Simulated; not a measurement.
# What PBE and CCSD(T) cost for C6H3FTi

C6H3FTi (SMILES C#[C][Ti]([F])([C]#C)[C]#C) has 11 atoms, and is taken here as neutral and with spin multiplicity 3, which need not be its ground state. A run at the CCSD(T)/STO-3G level (56 basis functions) needed 63 s, on 4 threads of an Arm Neoverse V1. Every run below took under five minutes.

Neighbour distances: Ti–F 1.74 Å, Ti–C 2.01 Å, C–C 1.22 Å, C–H 1.07 Å. Single points, computed with an electronic-structure code. Settings: unrestricted. Each run used 4 threads of an Arm Neoverse V1.

| Method | Basis | Energy (hartree) | Correlation energy (hartree) | Dipole (D) | Wall time | Notes |
| --- | --- | --- | --- | --- | --- | --- |
| PBE-D4 | def2-TZVP (280 functions) | −1179.04852 | – | 2.62 | 1.7 min | also forces |
| wPBEh | 6-31G (96 functions) | −1178.84001 | – | 3.18 | 69 s | also forces |
| CCSD(T) | STO-3G (56 functions) | −1164.37037 | −0.59131 | – | 63 s | 12 frozen orbitals |

No ratio to PBE-D4/def2-TZVP is drawn for CCSD(T)/STO-3G, since the runs differ in settings. ⟨S²⟩ of the unrestricted determinant reaches 2.52, against 2.00 for a pure spin state.

The CCSD(T)/STO-3G run was launched with `dft run in.yaml --threads 4 --pin off --events-out ev --progress --plain --max-ram 11315MiB`.

Times are wall-clock times, each measured once on a host shared with other jobs, which makes it rough. The program was a development build of December 2026, and later builds may differ in speed. Unless noted, its times include a search for a lower state from other starts. The results hold for the settings shown, and need not be converged.
